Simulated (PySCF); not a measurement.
# C2H3AuBr: results and run times by method

C2H3AuBr has 7 atoms, and is taken here with a charge of +1 and with spin multiplicity 1. A run at the HSE06/def2-TZVP level (168 basis functions) took 33 s in PySCF, on 1 thread of an Arm Neoverse N1.

Neighbour distances: Au–C 2.12 to 2.27 Å, C–Br 1.84 Å, C–C 1.41 Å, C–H 1.10 Å. Single points, computed with PySCF 2.14.0 (with in-house routines). Settings: def2-TZVP (168 functions); density fitting; core potential. Hardware for each run: 1 thread of an Arm Neoverse N1.
- BP86-D3(BJ): 29 s; energy −2788.06396 hartree, HOMO–LUMO gap 2.57 eV
- OPBE: 28 s; energy −2788.65425 hartree, HOMO–LUMO gap 2.80 eV
- TPSS-D3(BJ): 41 s; energy −2787.54308 hartree, HOMO–LUMO gap 2.75 eV
- HSE06: 33 s; energy −2787.22221 hartree, HOMO–LUMO gap 3.75 eV
- LC-ωPBE: 32 s; energy −2787.23439 hartree, HOMO–LUMO gap 9.15 eV
- PBE0-D3(BJ): 13 s; energy −2787.24269 hartree, HOMO–LUMO gap 4.52 eV

At the same numerical settings on the same kind of machine, PBE0-D3(BJ) took about 0.44 times as long as BP86-D3(BJ). A ratio under one can come from fewer iterations or a quieter host. No ratio to BP86-D3(BJ) is drawn for TPSS-D3(BJ), since the runs differ in settings.

Times are wall-clock times, each measured once on a host shared with other jobs, which makes it rough. Results belong to these settings; their convergence is not shown here.
